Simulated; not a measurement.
# BeGe: results and run times by method

BeGe has 2 atoms, and is taken here as neutral and with spin multiplicity 1. A run at the CCSD(T)/def2-QZVPP level (125 basis functions) took 41 s, on 1 thread of an Arm Neoverse V2.

Neighbour distances: Be–Ge 2.17 Å. Single points, computed with an electronic-structure code.

| Method | Basis | Energy (hartree) | Correlation energy (hartree) | Dipole (D) | Wall time | Hardware | Notes |
| --- | --- | --- | --- | --- | --- | --- | --- |
| PBE | cc-pVDZ (41 functions) | −2091.25488 | – | – | 5.5 s | 1 thread, Intel Xeon Platinum 8581C (Emerald Rapids) | unrestricted |
| B97M-V | cc-pVDZ (41 functions) | −2091.22094 | – | – | 27 s | 1 thread, Intel Xeon Platinum 8581C (Emerald Rapids) | unrestricted |
| r²SCAN | cc-pVDZ (41 functions) | −2091.57766 | – | 1.60 | 16 s | 1 thread, Intel Xeon Platinum 8581C (Emerald Rapids) | unrestricted; also forces |
| HF | cc-pVDZ (41 functions) | −2089.88276 | – | – | 2.3 s | 1 thread, Intel Xeon Platinum 8581C (Emerald Rapids) | unrestricted |
| B3LYP | cc-pVDZ (41 functions) | −2091.65122 | – | – | 6.5 s | 1 thread, Intel Xeon Platinum 8581C (Emerald Rapids) | unrestricted |
| CAM-B3LYP | cc-pVDZ (41 functions) | −2091.69436 | – | – | 4.5 s | 1 thread, Intel Xeon Platinum 8581C (Emerald Rapids) | unrestricted |
| ωB97M-V | cc-pVDZ (41 functions) | −2091.47173 | – | 2.21 | 11 s | 1 thread, Intel Xeon Platinum 8581C (Emerald Rapids) | unrestricted; also forces |
| B2PLYP | cc-pVDZ (41 functions) | −2091.15632 | – | – | 14 s | 1 thread, Intel Xeon Platinum 8581C (Emerald Rapids) | 15 frozen orbitals; unrestricted |
| MP2 | cc-pVDZ (41 functions) | −2089.94304 | −0.06029 | – | 3.9 s | 1 thread, Intel Xeon Platinum 8581C (Emerald Rapids) | 15 frozen orbitals; unrestricted; also forces |
| RPA@PBE | cc-pVDZ (41 functions) | −2090.04710 | −0.20240 | – | 7.5 s | 1 thread, Intel Xeon Platinum 8581C (Emerald Rapids) | 15 frozen orbitals; unrestricted |
| CCSD(T) | cc-pVDZ (41 functions) | −2089.97063 | −0.14009 | – | 3.2 s | 1 thread, Intel Xeon Platinum 8581C (Emerald Rapids) | 15 frozen orbitals; also forces |
| CCSD(T) | def2-QZVPP (125 functions) | −2090.06726 | −0.16271 | – | 41 s | 1 thread, Arm Neoverse V2 | 15 frozen orbitals |
| full CI | cc-pVDZ (41 functions) | −2089.97781 | – | – | 12 s | 1 thread, Intel Xeon Platinum 8581C (Emerald Rapids) | 15 frozen orbitals |

No ratio to PBE/cc-pVDZ is drawn for the higher levels, because of different hardware or settings or searches for a lower state. ⟨S²⟩ of the unrestricted determinant reaches 1.60, against 0.00 for a pure spin state.

The CCSD(T)/def2-QZVPP run was launched with `dft run in.yaml --threads 1 --pin off --events-out ev --progress --plain --max-ram 2393MiB`.

Times are wall-clock times, each measured once on a host shared with other jobs, which makes it rough. The times of the program are those of a development build of December 2026. Unless noted, its times include a search for a lower state from other starts. The results hold for the settings shown, and need not be converged.
